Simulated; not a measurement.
# How long does CCSD(T) take for C3H9CdNO?

C3H9CdNO has 15 atoms, and is taken here with a charge of +1 and with spin multiplicity 2. A run at the CCSD(T)/def2-TZVPP level (337 basis functions) needed 3.8 min, on one NVIDIA H100 GPU and 2 threads of an AMD EPYC 7R13 (Zen 3). Every run below took under five minutes.

Neighbour distances include: Cd–O 1.97 Å, Cd–N 2.00 Å, C–O 1.40 Å, C–C 1.52 Å. Single points, computed with an electronic-structure code. Settings: unrestricted; core potential. Hardware for each run: one NVIDIA H100 GPU and 2 threads of an AMD EPYC 7R13 (Zen 3).

| Method | Basis | Energy (hartree) | Correlation energy (hartree) | Wall time | Notes |
| --- | --- | --- | --- | --- | --- |
| PBE-D4 | def2-TZVPP (337 functions) | −416.97255 | – | 18 s |  |
| r²SCAN-D4 | def2-TZVPP (337 functions) | −417.18794 | – | 24 s |  |
| B3LYP-D4 | def2-TZVPP (337 functions) | −417.33876 | – | 20 s |  |
| PBE0-D4 | def2-TZVPP (337 functions) | −416.96518 | – | 15 s |  |
| ωB97M-V | def2-TZVPP (337 functions) | −417.07018 | – | 32 s |  |
| B2PLYP | def2-TZVPP (337 functions) | −416.96017 | – | 19 s | 5 frozen orbitals |
| MP2 | def2-QZVPP (643 functions) | −416.63246 | −1.78547 | 36 s | 5 frozen orbitals |
| CCSD(T) | def2-TZVPP (337 functions) | −416.55213 | −1.72088 | 3.8 min | 5 frozen orbitals |

No ratio to PBE-D4/def2-TZVPP is drawn for the higher levels, because of different settings or searches for a lower state. A busy host probably lengthened several of these runs.

The CCSD(T)/def2-TZVPP run was launched with `dft run in.yaml --threads 2 --pin off --events-out ev --progress --plain --max-ram 32768MiB --backend cuda --devices 0, --max-vram 18GiB`.

Each time is the wall time of a single run on a host shared with other jobs, which makes it rough. Other jobs may have used the GPU too. The program was a development build of December 2026, and later builds may differ in speed. Unless noted, its times include a search for a lower state from other starts. The results hold for the settings shown, and need not be converged.
